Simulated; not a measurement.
# The cost of calculations on CH3GaInN

CH3GaInN has 7 atoms, and is taken here as neutral and with spin multiplicity 1. A run at the CCSD(T)/def2-SVP level (101 basis functions) finished in 20 s, on 1 thread of an Arm Neoverse V2.

Neighbour distances include: In–C 2.36 Å, Ga–N 1.93 Å, C–N 1.45 Å, N–H 1.03 Å. Single points, run with an electronic-structure code. Settings: core potential. Hardware for each run: 1 thread of an Arm Neoverse V2.
- PBE0 (def2-TZVPD, 211 functions; also forces): 15 s; energy −2209.31964 hartree, HOMO–LUMO gap 2.96 eV, dipole 1.05 D
- MP2 (def2-TZVPP, 202 functions; 15 frozen orbitals): 12 s; energy −2207.41413 hartree, correlation energy −0.87221 hartree
- CCSD(T) (def2-SVP, 101 functions; 15 frozen orbitals): 20 s; energy −2206.81350 hartree, correlation energy −0.63274 hartree

No ratio to PBE0/def2-TZVPD is drawn for MP2/def2-TZVPP or CCSD(T)/def2-SVP, since the runs differ in settings.

The CCSD(T)/def2-SVP run was launched with `dft run input.yaml --threads 1 --pin off --max-ram 2610MiB --events-out events.jsonl --progress --plain --runs-dir runs`.

Each time is the wall time of a single run on a host shared with other jobs, which makes it rough. The program was a development build of December 2026, and later builds may differ in speed. Unless noted, its times include a search for a lower state from other starts. Results belong to these settings; their convergence is not shown here.
